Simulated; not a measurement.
# C5H8O at 2 levels of theory: results, times and hardware

C5H8O has 14 atoms, and is taken here with a charge of +1 and with spin multiplicity 2. A run at the BHLYP/aug-pcseg-2 level (460 basis functions) needed 45 s, on 4 threads of an Arm Neoverse V2. Every run below took under a minute.

Neighbour distances: C–O 1.34 Å, C–C 1.06 to 1.79 Å, C–H 1.05 to 1.33 Å. No bond of normal length joins C5H5O, H, H and H, which come within 1.42 Å. The geometry need not be a minimum. Single point, run with an electronic-structure code. Settings: cc-pVTZ (292 functions); unrestricted; no search from other starts; density fitting. ωB97 took 9.5 s on 4 threads of an Arm Neoverse V2. Result: energy −269.78030 hartree.

Another geometry was used too. Neighbour distances: C–O 1.25 Å, C–C 1.34 to 1.58 Å, C–H 1.05 to 1.16 Å. The geometry need not be a minimum. Single point with forces, run with an electronic-structure code. Settings: aug-pcseg-2 (460 functions); unrestricted. BHLYP took 45 s on 4 threads of an Arm Neoverse V2. Result: energy −270.11924 hartree.

The BHLYP/aug-pcseg-2 run was launched with `dft run in.yaml --threads 4 --pin off --events-out ev --progress --plain --max-ram 10444MiB`.

Times are wall-clock times, each measured once on a host shared with other jobs, which makes it rough. The times of the program are those of a development build of December 2026. Unless noted, its times include a search for a lower state from other starts. The results hold for the settings shown, and need not be converged.
